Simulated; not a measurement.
Ni2H4 at 5 levels of theory: results, times and hardware

Ni2H4 has 6 atoms, and is taken here with a charge of −1 and with spin multiplicity 2. A run at the HSE06-D4/def2-TZVPD level (132 basis functions) finished in 8.0 s, on 4 threads of an Arm Neoverse V2, building on an earlier run. Every run below took under a minute.

Neighbour distances: Ni–Ni 2.33 Å, Ni–H 1.53 to 1.66 Å. Single points, run with an electronic-structure code. Settings: def2-TZVPD (132 functions); unrestricted; no search from other starts; started from an earlier run. Each one ran with 4 threads of an Arm Neoverse V2.

Method     Energy (hartree)  Wall time  Notes
PBE-D4     −3018.63307       4.7 s      also forces
r²SCAN-D4  −3019.05462       13 s
HSE06-D4   −3018.56108       8.0 s
PBE0-D4    −3018.57150       8.5 s
ωB97M-V    −3018.86176       34 s

No ratio to PBE-D4 is drawn for the higher levels, since the runs differ in settings. The highest filled level lies above zero in at least one run, where the extra charge is then held only by the finite basis.

The HSE06-D4 run was launched with:
    dft run in.yaml --threads 4 --pin off --events-out ev --progress --plain --max-ram 3916MiB

Times are wall-clock times, each measured once on a host shared with other jobs, which makes it rough. The program was a development build of December 2026, and later builds may differ in speed. Results belong to these settings; their convergence is not shown here.
